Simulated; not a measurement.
# How long does CCSD(T) take for C3H5ClF2?

C3H5ClF2 (SMILES CC(F)(Cl)CF) has 11 atoms, and is taken here as neutral and with spin multiplicity 1. A run at the CCSD(T)/def2-TZVPP level (267 basis functions) took 4.3 min, on 4 threads of an Intel Xeon Platinum 8259CL (Cascade Lake).

Neighbour distances: C–Cl 1.79 Å, C–F 1.36 to 1.38 Å, C–C 1.50 to 1.52 Å, C–H 1.09 Å. Single points, computed with an electronic-structure code. Hardware for each run: 4 threads of an Intel Xeon Platinum 8259CL (Cascade Lake).

| Method | Basis | Energy (hartree) | Correlation energy (hartree) | HOMO–LUMO gap (eV) | Dipole (D) | Wall time | Notes |
| --- | --- | --- | --- | --- | --- | --- | --- |
| BLYP-D4 | def2-TZVPP (267 functions) | −777.30038 | – | 6.65 | – | 2.4 s |  |
| revPBE-D4 | def2-TZVPP (267 functions) | −777.20031 | – | 6.71 | – | 2.4 s |  |
| B97M-V | def2-TZVPP (267 functions) | −777.17575 | – | 7.52 | – | 9.5 s |  |
| r²SCAN-D4 | def2-TZVPP (267 functions) | −777.18387 | – | 7.31 | 1.55 | 4.8 s | also forces |
| HSE06-D4 | def2-TZVPP (267 functions) | −776.86475 | – | 8.50 | – | 4.8 s |  |
| LC-ωPBE | def2-TZVPP (267 functions) | −777.05997 | – | 14.56 | – | 4.4 s |  |
| PBE0-D4 | def2-TZVPP (267 functions) | −776.88790 | – | 9.30 | – | 4.2 s |  |
| PBE-QIDH | def2-TZVPP (267 functions) | −776.75801 | – | – | – | 9.0 s | 10 frozen orbitals |
| MP2 | def2-QZVPP (505 functions) | −776.36125 | −1.29907 | – | – | 41 s | 10 frozen orbitals |
| RPA@PBE | def2-TZVPP (267 functions) | −776.85770 | −1.89233 | – | – | 9.0 s | 10 frozen orbitals |
| CCSD(T) | def2-TZVPP (267 functions) | −776.32054 | −1.28490 | – | – | 4.3 min | 10 frozen orbitals |

With matching settings and hardware, PBE-QIDH/def2-TZVPP took about 3.8 times as long as BLYP-D4/def2-TZVPP, RPA@PBE/def2-TZVPP about 3.8 times and CCSD(T)/def2-TZVPP about 110 times. No ratio to BLYP-D4/def2-TZVPP is drawn for r²SCAN-D4/def2-TZVPP or MP2/def2-QZVPP, since the runs differ in settings.

The CCSD(T)/def2-TZVPP run was launched with `dft run in.yaml --threads 4 --pin off --events-out ev --progress --plain --max-ram 10444MiB`.

Times are wall-clock times, each measured once on a shared host, where other jobs can slow it. The program was a development build of December 2026, and later builds may differ in speed. Unless noted, its times include a search for a lower state from other starts. The results hold for the settings shown, and need not be converged.
